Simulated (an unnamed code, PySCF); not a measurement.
C2H6GeOS at 14 levels of theory: results, times and hardware

C2H6GeOS (SMILES C[O][Ge][S]C) has 11 atoms, and is taken here as neutral and with spin multiplicity 1. A run at the CCSD(T)/def2-TZVPP level (267 basis functions) needed 2.6 min in the unnamed code, on 4 threads of an Intel Xeon Platinum 8581C (Emerald Rapids).

Neighbour distances include: Ge–S 2.23 Å, Ge–O 1.79 Å, C–S 1.81 Å, C–O 1.41 Å. Single points, run with the unnamed code. Each run used 4 threads of an Intel Xeon Platinum 8581C (Emerald Rapids).

Method     Basis                       Energy (hartree)  Correlation energy (hartree)  HOMO–LUMO gap (eV)  Dipole (D)  Wall time  Notes
LDA        def2-TZVPP (267 functions)  −2624.54114       –                             3.35                –           1.1 s
revPBE-D4  def2-TZVPP (267 functions)  −2630.10547       –                             3.42                –           1.6 s
B97M-V     def2-TZVPP (267 functions)  −2629.84199       –                             3.78                –           6.0 s
r²SCAN-D4  def2-TZVPP (267 functions)  −2630.23507       –                             3.69                1.83        3.4 s      also forces
BHLYP-D4   def2-TZVPP (267 functions)  −2630.25536       –                             6.97                –           3.0 s
HSE06-D4   def2-TZVPP (267 functions)  −2629.76829       –                             4.43                –           3.1 s
PBE0-D4    def2-TZVPP (267 functions)  −2629.78366       –                             5.19                –           2.9 s
B2PLYP     def2-TZVPP (267 functions)  −2629.73791       –                             –                   –           6.0 s      17 frozen orbitals
MP2        def2-QZVPP (510 functions)  −2628.47758       −1.31993                      –                   –           23 s       17 frozen orbitals
RPA@PBE    def2-TZVPP (267 functions)  −2628.63143       −1.61233                      –                   –           5.5 s      17 frozen orbitals
CCSD(T)    def2-TZVPP (267 functions)  −2628.17778       −1.08067                      –                   –           2.6 min    17 frozen orbitals

On like hardware and at like settings, B2PLYP/def2-TZVPP took about 5.5 times as long as LDA/def2-TZVPP, RPA@PBE/def2-TZVPP about 5.0 times and CCSD(T)/def2-TZVPP about 140 times. No ratio to LDA/def2-TZVPP is drawn for r²SCAN-D4/def2-TZVPP or MP2/def2-QZVPP, since the runs differ in settings.

Neighbour distances include: Ge–S 2.23 Å, Ge–O 1.79 Å, C–S 1.81 Å, C–O 1.41 Å. Single points, computed with PySCF 2.14.0. Settings: def2-SVP (122 functions). Hardware for each run: 1 thread of an Intel Xeon at 2.7 GHz.

Method  Energy (hartree)  Correlation energy (hartree)  HOMO–LUMO gap (eV)  Dipole (D)  Notes
HF      −2626.50965       –                             10.62               2.09        also forces
PBE0    −2629.19476       –                             5.25                1.94        also forces
CCSD    −2627.36765       −0.85800                      –                   –           17 frozen orbitals

The CCSD(T)/def2-TZVPP run was launched with:
    dft run in.yaml --threads 4 --pin off --events-out ev --progress --plain --max-ram 10444MiB

Each time is the wall time of a single run on a shared host, where other jobs can slow it. The unnamed code was a development build of December 2026, and later builds may differ in speed. Unless noted, its times include a search for a lower state from other starts. Results belong to these settings; their convergence is not shown here.
